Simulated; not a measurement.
What PBE and r²SCAN cost for YBiO3

The system is a crystal of composition YBiO3. A run at the r²SCAN level (5 atoms, 6×6×6 k mesh) finished in 20 s, on 1 thread of an Arm Neoverse V2, building on an earlier run. Every run below took under five minutes.

Cell: 5 atoms, space group R3m, edges of 4.511 Å, angles of 87.9°, 18.32 Å³ per atom. Single points, computed with an electronic-structure code. Settings: a 6×6×6 k mesh; no spin polarisation. Each one ran with 1 thread of an Arm Neoverse V2.

Method  Basis        Gap (eV)  Pressure (GPa)  Wall time  Notes
PBE     PAW, 420 eV  3.05      0.0             66 s       also forces, stress, bands on a path, DOS, Bader charges, populations and fields on a grid
r²SCAN  PAW, 500 eV  3.46      –               20 s       started from an earlier run; also analysis of states

No ratio is drawn from the two times, since the runs differ in settings.

The r²SCAN run was launched with:
    dft run input.yaml --threads 1 --pin off --max-ram 2560MiB --backend cpu --events-out ev --progress --plain --runs-dir out

Each time is the wall time of a single run on a host shared with other jobs, which makes it rough. The times of the program are those of a development build of December 2026. Gaps are read on the k mesh, which can miss the band edges. Results belong to these settings; their convergence is not shown here.
